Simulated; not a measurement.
# W4S7 at 3 levels of theory: results, times and hardware

W4S7 has 11 atoms, and is taken here as neutral and with spin multiplicity 1. A run at the PBE0-D4/def2-TZVP level (419 basis functions) finished in 36 s, on 4 threads of an AMD EPYC 7B13 (Zen 3), building on an earlier run. Every run below took under a minute.

Neighbour distances: W–W 2.41 to 2.91 Å, W–S 2.12 to 2.60 Å. Single points, run with an electronic-structure code. Settings: def2-TZVP (419 functions); no search from other starts; core potential; started from an earlier run. Each one ran with 4 threads of an AMD EPYC 7B13 (Zen 3).

| Method | Energy (hartree) | HOMO–LUMO gap (eV) | Dipole (D) | Wall time | Notes |
| --- | --- | --- | --- | --- | --- |
| PBE-D4 | −3055.46073 | 0.96 | 0.78 | 17 s | also forces |
| r²SCAN-D4 | −3056.37932 | 1.13 | – | 33 s |  |
| PBE0-D4 | −3055.39949 | 2.33 | – | 36 s |  |

No ratio to PBE-D4 is drawn for r²SCAN-D4 or PBE0-D4, since the runs differ in settings.

The PBE0-D4 run was launched with `dft run in.yaml --threads 4 --pin off --events-out ev --progress --plain --max-ram 6963MiB`.

Each time is the wall time of a single run on a shared host, where other jobs can slow it. The times of the program are those of a development build of December 2026. The results hold for the settings shown, and need not be converged.
